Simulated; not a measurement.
# Timings for CH5FO2Si2: PBE, CCSD(T) and more

CH5FO2Si2 (SMILES O=C(O[SiH3])[SiH2]F) has 11 atoms, and is taken here as neutral and with spin multiplicity 1. A run at the CCSD(T)/def2-TZVPP level (278 basis functions) finished in 4.2 min, on 4 threads of an Arm Neoverse V2. Every run below took under five minutes.

Neighbour distances include: Si–F 1.59 Å, Si–O 1.70 Å, Si–C 1.91 Å, C–O 1.21 to 1.33 Å. Single points, run with an electronic-structure code. Hardware for each run: 4 threads of an Arm Neoverse V2.

| Method | Basis | Energy (hartree) | Correlation energy (hartree) | HOMO–LUMO gap (eV) | Dipole (D) | Wall time | Notes |
| --- | --- | --- | --- | --- | --- | --- | --- |
| PBE-D4 | def2-TZVPP (278 functions) | −870.03591 | – | 4.54 | 0.45 | 2.4 s | also forces |
| r²SCAN-D4 | def2-TZVPP (278 functions) | −870.44802 | – | 5.01 | 0.44 | 4.7 s | also forces |
| PBE0-D4 | def2-TZVPP (278 functions) | −870.09023 | – | 7.10 | – | 3.0 s |  |
| ωB97M-V | def2-TZVPP (278 functions) | −870.50954 | – | 11.68 | 0.40 | 12 s | also forces |
| ωB97X-V | def2-TZVPP (278 functions) | −870.44793 | – | 11.86 | – | 8.0 s |  |
| B2PLYP | def2-TZVPP (278 functions) | −870.21579 | – | – | – | 6.0 s | 14 frozen orbitals |
| MP2 | def2-QZVPP (518 functions) | −869.29953 | −1.19749 | – | – | 23 s | 14 frozen orbitals |
| CCSD(T) | def2-TZVPP (278 functions) | −869.25436 | −1.18441 | – | – | 4.2 min | 14 frozen orbitals |

With matching settings and hardware, r²SCAN-D4/def2-TZVPP took about 2.0 times as long as PBE-D4/def2-TZVPP, and ωB97M-V/def2-TZVPP about 4.8 times. No ratio to PBE-D4/def2-TZVPP is drawn for the other higher levels, since the runs differ in settings.

The CCSD(T)/def2-TZVPP run was launched with `dft run in.yaml --threads 4 --pin off --events-out ev --progress --plain --max-ram 10444MiB`.

Times are wall-clock times, each measured once on a host shared with other jobs, which makes it rough. The program was a development build of December 2026, and later builds may differ in speed. Unless noted, its times include a search for a lower state from other starts. The results hold for the settings shown, and need not be converged.
